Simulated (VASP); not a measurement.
# Timings for GeSi7: PBEsol and HSE06

The system is a periodic cell of composition GeSi7. A run at the HSE06 level (64 atoms, 1×1×1 k mesh) finished in 5.3 min in VASP, on one NVIDIA H100 GPU and 1 MPI rank on an Intel Xeon Platinum 8481C (Sapphire Rapids).

Cell: 64 atoms, space group P1, edges of 10.919 Å, angles of 90°, 20.34 Å³ per atom. Single points with forces and stress, computed with VASP 6.6.1. Settings: no spin polarisation.

| Method | Basis | k mesh | Gap (eV) | Pressure (GPa) | Largest force (eV/Å) | Wall time | Hardware | Notes |
| --- | --- | --- | --- | --- | --- | --- | --- | --- |
| PBEsol | PAW (Ge_d, Si), 550 eV | 1×1×1 shifted | 1.03 | 0.1 | 0.023 | 5.5 min | 1 MPI rank, Intel Xeon 6975P-C (Granite Rapids) | symmetry off; also fields on a grid |
| HSE06 | PAW (Ge_d, Si), 520 eV | 1×1×1 | 1.24 | 0.8 | 0.085 | 5.3 min | 1 × NVIDIA H100 + 1 MPI rank, Intel Xeon Platinum 8481C (Sapphire Rapids) | PRECFOCK = Fast |

No ratio is drawn from the two times, since the runs differ in hardware and settings. The time of HSE06 includes a first step with PBE, which took 70 s.

Each step of the HSE06 run was launched with `mpirun -np 1 vasp_gam > vasp.out`.

Times are wall-clock times, each measured once on a shared host, where other jobs can slow it. Gaps are read on the k mesh, which can miss the band edges. Results belong to these settings; their convergence is not shown here.
